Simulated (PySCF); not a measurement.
# How long does PBE0 take for C5H10O3?

C5H10O3 (SMILES CCOC(=O)C(C)O) has 18 atoms, and is taken here as neutral and with spin multiplicity 1. An NMR calculation at the PBE0/pcSseg-1 level (186 basis functions) needed 40 s in PySCF, on 1 thread of an Arm Neoverse N1.

Neighbour distances: C–O 1.21 to 1.43 Å, C–C 1.52 to 1.54 Å, O–H 0.97 Å, C–H 1.09 to 1.10 Å. NMR calculation, computed with PySCF 2.14.0 (with in-house routines). Settings: pcSseg-1 (186 functions); density fitting; continuum solvent, cyclohexane. PBE0 took 40 s on 1 thread of an Arm Neoverse N1. Result: mean C shielding 114.3 ppm, mean H shielding 29.26 ppm, HOMO–LUMO gap 8.00 eV.

Another geometry was used too. Neighbour distances: C–O 1.21 to 1.43 Å, C–C 1.51 to 1.52 Å, O–H 0.97 Å, C–H 1.10 to 1.11 Å. Single point, computed with PySCF 2.14.0 (with in-house routines). Settings: ma-def2-SVP (194 functions); density fitting; continuum solvent, N,N-dimethylformamide. ωB97X-D3(BJ) took 9.1 s on 1 thread of an Intel Xeon 6975P-C (Granite Rapids). Result: energy −422.10290 hartree, HOMO–LUMO gap 12.49 eV, dipole 4.14 D.

Each time is the wall time of a single run on a host shared with other jobs, which makes it rough. The results hold for the settings shown, and need not be converged.
